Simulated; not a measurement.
# What HF and r²SCAN cost for C3H7BBrF

C3H7BBrF (SMILES CC(Br)CBF) has 13 atoms, and is taken here as neutral and with spin multiplicity 1. A run at the r²SCAN-D4/def2-SVP level (137 basis functions) took 6.3 s, on 2 threads of an AMD EPYC (Zen 3). Every run below took under ten seconds.

Neighbour distances include: C–Br 1.98 Å, B–F 1.31 Å, C–C 1.52 Å, B–C 1.58 Å. Single points, run with an electronic-structure code. Each run used 2 threads of an AMD EPYC (Zen 3).
- r²SCAN-D4 (def2-SVP, 137 functions; no search from other starts): 6.3 s; energy −2816.80422 hartree
- HF (STO-3G, 50 functions): 1.1 s; energy −2783.44495 hartree

No cost ratio is given, since the runs differ in settings.

The r²SCAN-D4/def2-SVP run was launched with `dft run input.yaml --threads 2 --pin off --max-ram 4350MiB --events-out events.jsonl --progress --plain --runs-dir runs`.

Each time is the wall time of a single run on a host shared with other jobs, which makes it rough. The program was a development build of December 2026, and later builds may differ in speed. Unless noted, its times include a search for a lower state from other starts. The results hold for the settings shown, and need not be converged.
